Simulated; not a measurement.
# CH7AlB2Si at 11 levels of theory: results, times and hardware

CH7AlB2Si has 12 atoms, and is taken here as neutral and with spin multiplicity 1. A run at the CCSD(T)/def2-TZVPP level (275 basis functions) needed 91 s, on 4 threads of an AMD EPYC 7B13 (Zen 3). Every run below took under five minutes.

Neighbour distances include: Al–Si 2.40 Å, B–Si 2.15 to 2.26 Å, Al–B 2.02 Å, B–C 1.54 Å. Single points, run with an electronic-structure code. Each run used 4 threads of an AMD EPYC 7B13 (Zen 3).

| Method | Basis | Energy (hartree) | Correlation energy (hartree) | HOMO–LUMO gap (eV) | Dipole (D) | Wall time | Notes |
| --- | --- | --- | --- | --- | --- | --- | --- |
| LDA | def2-TZVPP (275 functions) | −620.73044 | – | 2.45 | – | 1.4 s |  |
| BLYP-D4 | def2-TZVPP (275 functions) | −623.87126 | – | 2.54 | – | 2.4 s |  |
| B97M-V | def2-TZVPP (275 functions) | −623.82015 | – | 2.92 | – | 7.5 s |  |
| r²SCAN-D4 | def2-TZVPP (275 functions) | −623.80287 | – | 2.96 | 0.28 | 4.4 s | also forces |
| HSE06-D4 | def2-TZVPP (275 functions) | −623.54247 | – | 3.46 | – | 3.3 s |  |
| PBE0-D4 | def2-TZVPP (275 functions) | −623.56227 | – | 4.22 | – | 3.0 s |  |
| ωB97X-V | def2-TZVPP (275 functions) | −623.79755 | – | 8.21 | – | 7.0 s |  |
| PBE-QIDH | def2-TZVPP (275 functions) | −623.35639 | – | – | – | 6.0 s | 13 frozen orbitals |
| MP2 | cc-pVTZ-DK (256 functions) | −623.94168 | −0.76173 | – | – | 11 s | no frozen orbitals; no search from other starts; also forces |
| RPA@PBE | def2-TZVPP (275 functions) | −623.12964 | −1.07741 | – | – | 5.0 s | 13 frozen orbitals |
| CCSD(T) | def2-TZVPP (275 functions) | −622.78753 | −0.67590 | – | – | 91 s | 13 frozen orbitals |

On like hardware and at like settings, PBE-QIDH/def2-TZVPP took about 4.3 times as long as LDA/def2-TZVPP, RPA@PBE/def2-TZVPP about 3.6 times and CCSD(T)/def2-TZVPP about 65 times. No ratio to LDA/def2-TZVPP is drawn for r²SCAN-D4/def2-TZVPP or MP2/cc-pVTZ-DK, since the runs differ in settings.

The CCSD(T)/def2-TZVPP run was launched with `dft run in.yaml --threads 4 --pin off --events-out ev --progress --plain --max-ram 10444MiB`.

Each time is the wall time of a single run on a shared host, where other jobs can slow it. The times of the program are those of a development build of December 2026. Unless noted, its times include a search for a lower state from other starts. The results hold for the settings shown, and need not be converged.
